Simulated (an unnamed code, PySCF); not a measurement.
# C3H9NSSi2: results and run times by method

C3H9NSSi2 (SMILES CS[Si](C)([SiH3])C#N) has 16 atoms, and is taken here as neutral and with spin multiplicity 1. A run at the CCSD(T)/def2-SVP level (155 basis functions) needed 28 s in the unnamed code, on 4 threads of an Arm Neoverse V2.

Neighbour distances include: Si–S 2.16 Å, Si–Si 2.36 Å, C–S 1.84 Å, Si–C 1.88 Å. Single points, run with the unnamed code. Hardware for each run: 4 threads of an Arm Neoverse V2.
- MP2 (def2-TZVPP, 376 functions; 19 frozen orbitals): 11 s; energy −1149.94248 hartree, correlation energy −1.11063 hartree
- CCSD(T) (def2-SVP, 155 functions; 19 frozen orbitals): 28 s; energy −1149.29436 hartree, correlation energy −1.00572 hartree

No ratio is drawn from the two times, since the runs differ in settings.

Another geometry was used too. Neighbour distances include: Si–S 2.18 Å, Si–Si 2.33 Å, C–S 1.82 Å, Si–C 1.88 to 1.90 Å. NMR calculation with field gradients and fields on a grid, computed with PySCF 2.14.0 (with in-house routines). Settings: pcSseg-1 (185 functions); density fitting; PBE0. Result: mean C shielding 140.1 ppm, mean H shielding 29.52 ppm, HOMO–LUMO gap 6.08 eV.

Neighbour distances include: Si–S 2.18 Å, Si–Si 2.33 Å, C–S 1.82 Å, Si–C 1.88 to 1.90 Å. Single point, computed with the unnamed code. Settings: def2-SVP (155 functions); no search from other starts. r²SCAN-D4 took 2.1 s on 4 threads of an Arm Neoverse V2. Result: energy −1151.07094 hartree.

The CCSD(T)/def2-SVP run was launched with `dft run input.yaml --threads 4 --pin off --max-ram 7830MiB --events-out events.jsonl --progress --plain --runs-dir runs`.

Times are wall-clock times, each measured once on a shared host, where other jobs can slow it. The times of the unnamed code are those of a development build of December 2026. Unless noted, its times include a search for a lower state from other starts. Results belong to these settings; their convergence is not shown here.
